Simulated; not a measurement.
How long does CCSD(T) take for CH5NOSi?

CH5NOSi (SMILES NC1O[SiH2]1) has 9 atoms, and is taken here as neutral and with spin multiplicity 1. A run at the CCSD(T)/def2-TZVPP level (205 basis functions) took 77 s, on 2 threads of an Arm Neoverse V1. Every run below took under five minutes.

Neighbour distances include: Si–O 1.65 Å, Si–C 1.81 Å, C–O 1.52 Å, C–N 1.40 Å. Single points, computed with an electronic-structure code. Hardware for each run: 2 threads of an Arm Neoverse V1.

Method      Basis                       Energy (hartree)  Correlation energy (hartree)  HOMO–LUMO gap (eV)  Wall time  Notes
BLYP-D4     def2-TZVPP (205 functions)  −460.60448        –                             4.40                2.2 s
revPBE-D4   def2-TZVPP (205 functions)  −460.54959        –                             4.45                2.2 s
B97M-V      def2-TZVPP (205 functions)  −460.53492        –                             4.94                9.0 s
r²SCAN-D4   def2-TZVPP (205 functions)  −460.52601        –                             –                   4.1 s      density fitting
HSE06-D4    def2-TZVPP (205 functions)  −460.31654        –                             5.80                3.4 s
PBE0-D4     def2-TZVPP (205 functions)  −460.33189        –                             6.57                3.1 s
r²SCAN0-D4  def2-TZVPP (205 functions)  −460.49615        –                             6.93                5.5 s
PBE-QIDH    def2-TZVPP (205 functions)  −460.21640        –                             –                   6.0 s      8 frozen orbitals
MP2         def2-QZVPP (391 functions)  −459.88632        −0.79291                      –                   21 s       8 frozen orbitals
RPA@PBE     def2-TZVPP (205 functions)  −460.22101        −1.19876                      –                   5.5 s      8 frozen orbitals
CCSD(T)     def2-TZVPP (205 functions)  −459.87277        −0.79698                      –                   77 s       8 frozen orbitals

With matching settings and hardware, PBE-QIDH/def2-TZVPP took about 2.7 times as long as BLYP-D4/def2-TZVPP, RPA@PBE/def2-TZVPP about 2.4 times and CCSD(T)/def2-TZVPP about 34 times. No ratio to BLYP-D4/def2-TZVPP is drawn for r²SCAN-D4/def2-TZVPP or MP2/def2-QZVPP, since the runs differ in settings.

The CCSD(T)/def2-TZVPP run was launched with:
    dft run in.yaml --threads 2 --pin off --events-out ev --progress --plain --max-ram 4352MiB

Times are wall-clock times, each measured once on a host shared with other jobs, which makes it rough. The times of the program are those of a development build of December 2026. Unless noted, its times include a search for a lower state from other starts. Results belong to these settings; their convergence is not shown here.
